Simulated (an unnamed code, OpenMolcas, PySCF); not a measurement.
# What CCSD(T) cost for CH5BFN

CH5BFN (SMILES CB(N)F) has 9 atoms, and is taken here as neutral and with spin multiplicity 1. A run at the CCSD(T)/def2-QZVPP level (378 basis functions) finished in 8.0 s in the unnamed code, on one NVIDIA H100 GPU and 2 threads of an AMD EPYC 7R13 (Zen 3).

Neighbour distances include: B–F 1.35 Å, B–N 1.40 Å, B–C 1.57 Å, N–H 1.00 to 1.01 Å. Single points, run with the unnamed code.

| Method | Basis | Energy (hartree) | Correlation energy (hartree) | HOMO–LUMO gap (eV) | Dipole (D) | Wall time | Hardware | Notes |
| --- | --- | --- | --- | --- | --- | --- | --- | --- |
| BLYP-D4 | def2-TZVPP (194 functions) | −220.72296 | – | 6.68 | – | 2.1 s | 2 threads, AMD EPYC 7R13 (Zen 3) |  |
| revPBE-D4 | def2-TZVPP (194 functions) | −220.71652 | – | 6.82 | – | 1.9 s | 2 threads, AMD EPYC 7R13 (Zen 3) |  |
| B97M-V | def2-TZVPP (194 functions) | −220.74480 | – | 7.39 | – | 6.5 s | 2 threads, AMD EPYC 7R13 (Zen 3) |  |
| r²SCAN-D4 | def2-TZVPP (194 functions) | −220.66350 | – | 7.97 | 2.16 | 3.9 s | 2 threads, AMD EPYC 7R13 (Zen 3) | also forces |
| HF | cc-pVDZ (81 functions) | −219.48819 | – | 16.54 | – | 2.0 s | 1 thread, Arm Neoverse V1 |  |
| CAM-B3LYP-D4 | def2-TZVPP (194 functions) | −220.69762 | – | 11.22 | – | 3.2 s | 2 threads, AMD EPYC 7R13 (Zen 3) |  |
| HSE06-D4 | def2-TZVPP (194 functions) | −220.52349 | – | 8.31 | – | 3.0 s | 2 threads, AMD EPYC 7R13 (Zen 3) |  |
| PBE0-D4 | def2-TZVPP (194 functions) | −220.53509 | – | 9.07 | – | 2.8 s | 2 threads, AMD EPYC 7R13 (Zen 3) |  |
| B2PLYP | def2-TZVPP (194 functions) | −220.61813 | – | – | – | 4.5 s | 2 threads, AMD EPYC 7R13 (Zen 3) | 4 frozen orbitals |
| MP2 | cc-pVDZ (81 functions) | −220.07212 | −0.58393 | – | – | 2.2 s | 1 thread, Arm Neoverse V1 | 4 frozen orbitals |
| RPA@PBE | def2-TZVPP (194 functions) | −220.71470 | −1.18106 | – | – | 3.2 s | 2 threads, AMD EPYC 7R13 (Zen 3) | 4 frozen orbitals |
| CCSD(T) | def2-TZVPP (194 functions) | −220.36490 | −0.79141 | – | – | 3.1 s | 1 × NVIDIA H100 + 2 threads, AMD EPYC 7R13 (Zen 3) | 4 frozen orbitals |
| CCSD(T) | def2-QZVPP (378 functions) | −220.42841 | −0.84466 | – | – | 8.0 s | 1 × NVIDIA H100 + 2 threads, AMD EPYC 7R13 (Zen 3) | 4 frozen orbitals |

On like hardware and at like settings, MP2/cc-pVDZ took about 1.1 times as long as HF/cc-pVDZ. No ratio to HF/cc-pVDZ is drawn for the other higher levels, since the runs differ in hardware and settings.

Another geometry was used too. Neighbour distances include: B–F 1.35 Å, B–N 1.40 Å, B–C 1.57 Å, N–H 1.01 Å. NMR calculations, computed with PySCF 2.14.0 (with in-house routines). Settings: pcSseg-2 (214 functions); density fitting. Each run used 1 thread of an Arm Neoverse V1.

| Method | Mean C shielding (ppm) | Mean H shielding (ppm) | HOMO–LUMO gap (eV) |
| --- | --- | --- | --- |
| PBE | 182.2 | 29.94 | 6.59 |
| B3LYP | 181.5 | 30.13 | 8.18 |

Neighbour distances include: B–F 1.35 Å, B–N 1.40 Å, B–C 1.57 Å, N–H 1.00 to 1.01 Å. Single points, computed with OpenMolcas 26.06. Settings: cc-pVDZ (81 functions). Each one ran with 1 thread of an Arm Neoverse V2.

| Method | Energy (hartree) | Correlation energy (hartree) | HOMO–LUMO gap (eV) | Dipole (D) | Notes |
| --- | --- | --- | --- | --- | --- |
| PBE | −220.41843 | – | 7.30 | 2.19 | also forces |
| r²SCAN | −220.57244 | – | 8.07 | 2.22 | also forces |
| HF | −219.48819 | – | 16.54 | 2.33 | also forces |
| B3LYP | −220.69195 | – | 9.16 | 2.23 | also forces |
| B2PLYP | −220.47945 | – | – | – | 4 frozen orbitals |
| MP2 | −220.07212 | −0.58393 | – | – | 4 frozen orbitals |
| CCSD(T) | −220.12178 | −0.63359 | – | – | 4 frozen orbitals |

MP2 gives 92 % of the correlation energy of CCSD(T).

The CCSD(T)/def2-QZVPP run was launched with `dft run in.yaml --threads 2 --pin off --events-out ev --progress --plain --max-ram 22528MiB --backend cuda --devices 0, --max-vram 18GiB`.

Times are wall-clock times, each measured once on a host shared with other jobs, which makes it rough. Other jobs may have used the GPU too. The unnamed code was a development build of December 2026, and later builds may differ in speed. Unless noted, its times include a search for a lower state from other starts. The results hold for the settings shown, and need not be converged.
